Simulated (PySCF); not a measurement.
# C5H7NOSe at 2 levels of theory: results, times and hardware

C5H7NOSe (SMILES O=CNC1=CCC[Se]1) has 15 atoms, and is taken here as neutral and with spin multiplicity 1. An NMR calculation at the PBE0/pcSseg-1 level (195 basis functions) needed 39 s in PySCF, on 1 thread of an Intel Xeon Platinum 8488C (Sapphire Rapids).

Neighbour distances include: C–Se 1.91 to 1.99 Å, C–O 1.21 Å, C–N 1.35 to 1.39 Å, C–C 1.33 to 1.53 Å. NMR calculation with fields on a grid, computed with PySCF 2.14.0 (with in-house routines). Settings: pcSseg-1 (195 functions); density fitting. PBE0 took 39 s on 1 thread of an Intel Xeon Platinum 8488C (Sapphire Rapids). Result: mean C shielding 91.3 ppm, mean H shielding 27.26 ppm, HOMO–LUMO gap 5.17 eV.

Neighbour distances include: C–Se 1.91 to 1.99 Å, C–O 1.21 Å, C–N 1.35 to 1.39 Å, C–C 1.33 to 1.53 Å. NMR calculation, computed with PySCF 2.14.0 (with in-house routines). Settings: pcSseg-1 (195 functions); density fitting. PBE took 2.2 min on 1 thread of an Intel Xeon at 2.5 GHz. Result: mean C shielding 88.3 ppm, mean H shielding 27.15 ppm, HOMO–LUMO gap 3.14 eV.

Times are wall-clock times, each measured once on a host shared with other jobs, which makes it rough. Results belong to these settings; their convergence is not shown here.
